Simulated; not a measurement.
What PBE and CCSD(T) cost for SiNH3O

SiNH3O has 6 atoms, and is taken here as neutral and with spin multiplicity 1. A run at the CCSD(T)/def2-TZVP level (117 basis functions) took 8.1 s, on 1 thread of an Arm Neoverse V2.

Neighbour distances include: Si–O 1.66 Å, Si–N 1.59 Å, Si–H 1.47 Å, O–H 0.97 Å. Single points, run with an electronic-structure code. Settings: def2-TZVP (117 functions). Each run used 1 thread of an Arm Neoverse V2.

Method   Energy (hartree)  Correlation energy (hartree)  Wall time  Notes
PBE      −421.06822        –                             1.4 s
SVWN5    −419.21871        –                             0.82 s
r²SCAN   −421.26753        –                             3.0 s
HF       −420.07402        –                             0.58 s
B3LYP    −421.38460        –                             1.7 s
PBE0-D4  −421.09339        –                             1.6 s
ωB97M-V  −421.29791        –                             6.3 s
B2PLYP   −421.15129        –                             2.8 s      7 frozen orbitals
MP2      −420.63478        −0.56076                      0.98 s     7 frozen orbitals
RPA@PBE  −420.91909        −0.88653                      3.3 s      7 frozen orbitals
CCSD(T)  −420.67246        −0.59844                      8.1 s      7 frozen orbitals

With matching settings and hardware, ωB97M-V took about 4.5 times as long as PBE, B2PLYP about 2.0 times and RPA@PBE about 2.4 times. No ratio to PBE is drawn for MP2 or CCSD(T), because of different settings or a very short run. MP2 gives 94 % of the correlation energy of CCSD(T).

The CCSD(T) run was launched with:
    dft run run.yaml --threads 1 --pin off --max-ram 3480MiB --events-out events.jsonl --progress --plain --runs-dir runs

Times are wall-clock times, each measured once on a shared host, where other jobs can slow it. The program was a development build of December 2026, and later builds may differ in speed. Unless noted, its times include a search for a lower state from other starts. The results hold for the settings shown, and need not be converged.
